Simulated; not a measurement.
# Al2N2H6Cl2: results and run times by method

Al2N2H6Cl2 has 12 atoms, and is taken here as neutral and with spin multiplicity 1. A run at the r²SCAN-D4/def2-SVP level (130 basis functions) finished in 3.3 s, on 2 threads of an Arm Neoverse V2. Every run below took under ten seconds.

Neighbour distances include: Al–Cl 2.03 to 2.19 Å, Al–Al 2.87 Å, Al–N 1.77 to 2.00 Å, Al–H 1.53 Å. Single points, computed with an electronic-structure code. Hardware for each run: 2 threads of an Arm Neoverse V2.

| Method | Basis | Energy (hartree) | HOMO–LUMO gap (eV) | Wall time | Notes |
| --- | --- | --- | --- | --- | --- |
| r²SCAN-D4 | def2-SVP (130 functions) | −1517.94088 | 6.04 | 3.3 s | no search from other starts |
| HF | STO-3G (52 functions) | −1498.51617 | – | 0.24 s |  |

No ratio is drawn from the two times, since the runs differ in settings.

The r²SCAN-D4/def2-SVP run was launched with `dft run input.yaml --threads 2 --pin off --max-ram 6090MiB --events-out events.jsonl --progress --plain --runs-dir runs`.

Each time is the wall time of a single run on a shared host, where other jobs can slow it. The program was a development build of December 2026, and later builds may differ in speed. Unless noted, its times include a search for a lower state from other starts. Results belong to these settings; their convergence is not shown here.
